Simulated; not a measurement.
# CH6O2Si2: results and run times by method

CH6O2Si2 (SMILES O=C[SiH](O)[SiH3]) has 11 atoms, and is taken here as neutral and with spin multiplicity 1. A run at the CCSD(T)/def2-TZVPP level (261 basis functions) took 44 s, on 4 threads of an AMD EPYC 9R45 (Zen 5).

Neighbour distances include: Si–Si 2.34 Å, Si–O 1.64 Å, Si–C 1.92 Å, C–O 1.21 Å. Single points, computed with an electronic-structure code. Each one ran with 4 threads of an AMD EPYC 9R45 (Zen 5).

| Method | Basis | Energy (hartree) | Correlation energy (hartree) | HOMO–LUMO gap (eV) | Dipole (D) | Wall time | Notes |
| --- | --- | --- | --- | --- | --- | --- | --- |
| BLYP-D4 | def2-TZVPP (261 functions) | −771.23871 | – | 2.93 | – | 0.85 s |  |
| revPBE-D4 | def2-TZVPP (261 functions) | −771.11077 | – | 2.91 | – | 0.85 s |  |
| B97M-V | def2-TZVPP (261 functions) | −771.07205 | – | 3.50 | – | 3.0 s |  |
| r²SCAN-D4 | def2-TZVPP (261 functions) | −771.11673 | – | 3.31 | 1.61 | 1.5 s | also forces |
| HSE06-D4 | def2-TZVPP (261 functions) | −770.79464 | – | 4.61 | – | 1.4 s |  |
| PBE0-D4 | def2-TZVPP (261 functions) | −770.81740 | – | 5.40 | – | 1.3 s |  |
| r²SCAN0-D4 | def2-TZVPP (261 functions) | −771.07894 | – | 5.68 | – | 1.6 s |  |
| PBE-QIDH | def2-TZVPP (261 functions) | −770.61081 | – | – | – | 2.2 s | 13 frozen orbitals |
| MP2 | def2-QZVPP (491 functions) | −770.04293 | −0.93776 | – | – | 8.5 s | 13 frozen orbitals |
| RPA@PBE | def2-TZVPP (261 functions) | −770.45627 | −1.45179 | – | – | 1.9 s | 13 frozen orbitals |
| CCSD(T) | def2-TZVPP (261 functions) | −770.02963 | −0.95149 | – | – | 44 s | 13 frozen orbitals |

At the same numerical settings on the same kind of machine, PBE-QIDH/def2-TZVPP took about 0.72 times as long as B97M-V/def2-TZVPP, RPA@PBE/def2-TZVPP about 0.61 times and CCSD(T)/def2-TZVPP about 14 times. A ratio under one can come from fewer iterations or a quieter host. No ratio to B97M-V/def2-TZVPP is drawn for MP2/def2-QZVPP, since the runs differ in settings.

The CCSD(T)/def2-TZVPP run was launched with `dft run in.yaml --threads 4 --pin off --events-out ev --progress --plain --max-ram 10444MiB`.

Each time is the wall time of a single run on a host shared with other jobs, which makes it rough. The program was a development build of December 2026, and later builds may differ in speed. Unless noted, its times include a search for a lower state from other starts. The results hold for the settings shown, and need not be converged.
